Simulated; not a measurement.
# C4H11GaO at 2 levels of theory: results, times and hardware

C4H11GaO has 17 atoms, and is taken here as neutral and with spin multiplicity 1. A run at the r²SCAN-D4/def2-SVP level (157 basis functions) finished in 1.1 s, on 4 threads of an Intel Xeon 6975P-C (Granite Rapids). Every run below took under ten seconds.

Neighbour distances: Ga–O 1.73 Å, C–O 1.40 Å, C–C 1.53 Å, C–H 1.09 Å. No bond of normal length joins C4H9GaO, H and H, which come within 0.78 Å. Single points, run with an electronic-structure code. Each run used 4 threads of an Intel Xeon 6975P-C (Granite Rapids).
- r²SCAN-D4 (def2-SVP, 157 functions; no search from other starts): 1.1 s; energy −2158.56304 hartree
- HF (STO-3G, 54 functions): 1.4 s; energy −2130.71530 hartree

No cost ratio is given, since the runs differ in settings.

The r²SCAN-D4/def2-SVP run was launched with `dft run input.yaml --threads 4 --pin off --max-ram 7830MiB --events-out events.jsonl --progress --plain --runs-dir runs`.

Each time is the wall time of a single run on a host shared with other jobs, which makes it rough. The times of the program are those of a development build of December 2026. Unless noted, its times include a search for a lower state from other starts. The results hold for the settings shown, and need not be converged.
